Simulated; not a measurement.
C4H7BO: results and run times by method

C4H7BO (SMILES C=C1C=C[BH2-][OH+]1) has 13 atoms, and is taken here as neutral and with spin multiplicity 1. A run at the CCSD(T)/def2-SVP level (119 basis functions) finished in 31 s, on 2 threads of an Intel Xeon at 2.5 GHz (Skylake/Cascade Lake). Every run below took under a minute.

Neighbour distances include: C–O 1.43 Å, B–O 1.67 Å, C–C 1.35 to 1.45 Å, B–C 1.58 Å. Single points, computed with an electronic-structure code. Hardware for each run: 2 threads of an Intel Xeon at 2.5 GHz (Skylake/Cascade Lake).

Method   Basis                       Energy (hartree)  Correlation energy (hartree)  Wall time  Notes
MP2      def2-TZVPP (284 functions)  −256.12602        −0.99144                      30 s       6 frozen orbitals
CCSD(T)  def2-SVP (119 functions)    −255.73916        −0.89282                      31 s       6 frozen orbitals

No cost ratio is given, since the runs differ in settings.

Another geometry was used too. Neighbour distances include: C–O 1.40 Å, B–O 1.65 Å, C–C 1.33 to 1.44 Å, B–C 1.59 Å. Single point, computed with an electronic-structure code. Settings: def2-SVP (119 functions); no search from other starts. r²SCAN-D4 took 5.2 s on 2 threads of an Intel Xeon at 2.5 GHz (Skylake/Cascade Lake). Result: energy −256.31706 hartree, HOMO–LUMO gap 4.13 eV.

The CCSD(T)/def2-SVP run was launched with:
    dft run input.yaml --threads 2 --pin off --max-ram 5220MiB --events-out events.jsonl --progress --plain --runs-dir runs

Each time is the wall time of a single run on a host shared with other jobs, which makes it rough. The program was a development build of December 2026, and later builds may differ in speed. Unless noted, its times include a search for a lower state from other starts. The results hold for the settings shown, and need not be converged.
